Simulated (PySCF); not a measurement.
# How long does PBE0 take for C7H13P?

C7H13P (SMILES CC#CPCC(C)C) has 21 atoms, and is taken here as neutral and with spin multiplicity 1. An NMR calculation at the PBE0/pcSseg-1 level (208 basis functions) needed 39 s in PySCF, on 1 thread of an Arm Neoverse V1. Every run below took under a minute.

Neighbour distances: C–P 1.77 to 1.87 Å, C–C 1.22 to 1.53 Å, P–H 1.43 Å, C–H 1.10 to 1.11 Å. NMR calculations, computed with PySCF 2.14.0 (with in-house routines). Settings: pcSseg-1 (208 functions); density fitting. Hardware for each run: 1 thread of an Arm Neoverse V1.
- CAM-B3LYP: 46 s; mean C shielding 138.5 ppm, mean H shielding 29.70 ppm, HOMO–LUMO gap 8.99 eV
- PBE0 (continuum solvent, chloroform): 39 s; mean C shielding 140.7 ppm, mean H shielding 29.53 ppm, HOMO–LUMO gap 6.71 eV

No cost ratio is given, since the runs differ in settings.

Each time is the wall time of a single run on a host shared with other jobs, which makes it rough. Results belong to these settings; their convergence is not shown here.
